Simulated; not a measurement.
# What PBE and CCSD(T) cost for CH5FGeS

CH5FGeS (SMILES F[CH2][GeH2][SH]) has 9 atoms, and is taken here as neutral and with spin multiplicity 1. A run at the CCSD(T)/def2-TZVPP level (222 basis functions) finished in 87 s, on 4 threads of an Arm Neoverse V2.

Neighbour distances include: Ge–S 2.22 Å, Ge–C 1.97 Å, C–F 1.39 Å, Ge–H 1.54 Å. Single points, computed with an electronic-structure code. Each run used 4 threads of an Arm Neoverse V2.

| Method | Basis | Energy (hartree) | Correlation energy (hartree) | HOMO–LUMO gap (eV) | Dipole (D) | Wall time | Notes |
| --- | --- | --- | --- | --- | --- | --- | --- |
| PBE-D4 | def2-TZVPP (222 functions) | −2615.59963 | – | 5.22 | 1.68 | 1.6 s | also forces |
| r²SCAN-D4 | def2-TZVPP (222 functions) | −2616.13290 | – | 5.81 | 1.76 | 3.4 s | also forces |
| PBE0-D4 | def2-TZVPP (222 functions) | −2615.69360 | – | 7.38 | – | 2.1 s |  |
| ωB97M-V | def2-TZVPP (222 functions) | −2616.04113 | – | 11.43 | 1.79 | 8.0 s | also forces |
| ωB97X-V | def2-TZVPP (222 functions) | −2615.93955 | – | 11.83 | – | 5.5 s |  |
| B2PLYP | def2-TZVPP (222 functions) | −2615.64483 | – | – | – | 3.5 s | 16 frozen orbitals |
| MP2 | def2-QZVPP (423 functions) | −2614.43172 | −1.17422 | – | – | 14 s | 16 frozen orbitals |
| CCSD(T) | def2-TZVPP (222 functions) | −2614.12735 | −0.92933 | – | – | 87 s | 16 frozen orbitals |

At the same numerical settings on the same kind of machine, r²SCAN-D4/def2-TZVPP took about 2.0 times as long as PBE-D4/def2-TZVPP, and ωB97M-V/def2-TZVPP about 4.9 times. No ratio to PBE-D4/def2-TZVPP is drawn for the other higher levels, since the runs differ in settings.

The CCSD(T)/def2-TZVPP run was launched with `dft run in.yaml --threads 4 --pin off --events-out ev --progress --plain --max-ram 10444MiB`.

Each time is the wall time of a single run on a host shared with other jobs, which makes it rough. The times of the program are those of a development build of December 2026. Unless noted, its times include a search for a lower state from other starts. Results belong to these settings; their convergence is not shown here.
